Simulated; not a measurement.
# The cost of calculations on HgS

The system is a crystal of composition HgS. A run at the r²SCAN level (8 atoms, 6×6×6 k mesh) finished in 44 s, on 4 threads of an Arm Neoverse V1, building on an earlier run. Every run below took under a minute.

Cell: 8 atoms, space group I-4, edges of 7.026 Å, angles of 103.8°, 103.8° and 121.6°, 32.23 Å³ per atom. Single points, computed with an electronic-structure code. Settings: a 6×6×6 k mesh; no spin polarisation; started from an earlier run. Hardware for each run: 4 threads of an Arm Neoverse V1.
- PBE (plane waves to 420 eV with PAW; also bands on a path): 58 s; gap 1.43 eV
- r²SCAN (plane waves to 500 eV with PAW; also analysis of states): 44 s; gap 1.77 eV

No cost ratio is given, since the runs differ in settings.

The r²SCAN run was launched with `dft run input.yaml --threads 4 --pin off --max-ram 8192MiB --backend cpu --events-out ev --progress --plain --runs-dir out`.

Times are wall-clock times, each measured once on a shared host, where other jobs can slow it. The times of the program are those of a development build of December 2026. Gaps are read on the k mesh, which can miss the band edges. The results hold for the settings shown, and need not be converged.
